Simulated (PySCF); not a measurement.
# How long does B3LYP take for PrH4?

PrH4 has 5 atoms, and is taken here as neutral and with spin multiplicity 1. A run at the B3LYP level (50 basis functions) finished in 1.1 s in PySCF, on 2 threads of an Arm Neoverse V2, building on an earlier run.

Neighbour distances: Pr–H 1.97 Å. Single points with forces, run with PySCF 2.14.0. Settings: Pr lcecp-2-SVP with ECP47, H def2-SVP (50 functions); density fitting; one f electron in the core, outside the multiplicity; started from an earlier run. Each run used 2 threads of an Arm Neoverse V2.
- BLYP: 1.2 s; energy −41.51979 hartree, HOMO–LUMO gap 3.57 eV
- B3LYP: 1.1 s; energy −41.58395 hartree, HOMO–LUMO gap 5.29 eV

No cost ratio is given, because of a start from an earlier run.

The B3LYP run was launched with `OMP_NUM_THREADS=2 python run.py`.

Each time is the wall time of a single run on a shared host, where other jobs can slow it. The results hold for the settings shown, and need not be converged.
